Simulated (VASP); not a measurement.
# How long does r²SCAN take for CsVCoN3?

The system is a crystal of composition CsVCoN3. A run at the r²SCAN level (6 atoms, 8×8×4 k mesh) needed 47 min in VASP, with 1 MPI rank on an AMD EPYC (Zen 5).

Cell: 6 atoms, space group P4mm, edges of 3.764, 3.764 and 7.265 Å, angles of 90°, 17.15 Å³ per atom. Single points with forces, stress and populations, computed with VASP 6.6.1. Settings: an 8×8×4 k mesh; spin-polarised.

| Method | Basis | Gap (eV) | Pressure (GPa) | Largest force (eV/Å) | Net moment (μB) | Wall time | Hardware | Notes |
| --- | --- | --- | --- | --- | --- | --- | --- | --- |
| PBE | PAW (Co, Cs_sv, N, V_sv), 520 eV | none | −0.2 | 0.280 | 0.61 | 34 min | 1 MPI rank, Intel Xeon Platinum 8259CL (Cascade Lake) |  |
| r²SCAN | PAW (Co, Cs_sv, N, V_sv), 660 eV | none | −1.2 | 0.222 | 2.16 | 47 min | 1 MPI rank, AMD EPYC (Zen 5) | also fields on a grid |

No cost ratio is given, since the runs differ in hardware and settings. The time of r²SCAN includes a first step with PBE, which took 13 min.

Each step of the r²SCAN run was launched with `mpirun -np 1 vasp_std > vasp.out`.

Times are wall-clock times, each measured once on a shared host, where other jobs can slow it. Results belong to these settings; their convergence is not shown here.
